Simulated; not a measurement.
# C3H8GeSi at 2 levels of theory: results, times and hardware

C3H8GeSi (SMILES [SiH3]C#C[CH2][GeH3]) has 13 atoms, and is taken here as neutral and with spin multiplicity 3, which need not be its ground state. A run at the PBE0/def2-SVPD level (186 basis functions) took 54 s, on 2 threads of an Arm Neoverse V2. Every run below took under a minute.

Neighbour distances include: Ge–C 1.98 Å, Si–C 1.82 Å, C–C 1.22 to 1.44 Å, Ge–H 1.54 Å. Single point, computed with an electronic-structure code. Settings: def2-SVPD (186 functions); unrestricted. PBE0 took 54 s on 2 threads of an Arm Neoverse V2. Result: energy −2484.41360 hartree.

Another geometry was used too. Neighbour distances include: Ge–C 1.98 Å, Si–C 1.84 Å, C–C 1.21 to 1.44 Å, Ge–H 1.49 to 1.50 Å. Single point, run with an electronic-structure code. Settings: def2-SVP (132 functions); unrestricted; no search from other starts. r²SCAN-D4 took 13 s on 2 threads of an Arm Neoverse V2. Result: energy −2484.82734 hartree.

The PBE0/def2-SVPD run was launched with `dft run input.yaml --threads 2 --pin off --max-ram 5220MiB --events-out events.jsonl --progress --plain --runs-dir runs`.

Each time is the wall time of a single run on a shared host, where other jobs can slow it. The program was a development build of December 2026, and later builds may differ in speed. Unless noted, its times include a search for a lower state from other starts. The results hold for the settings shown, and need not be converged.
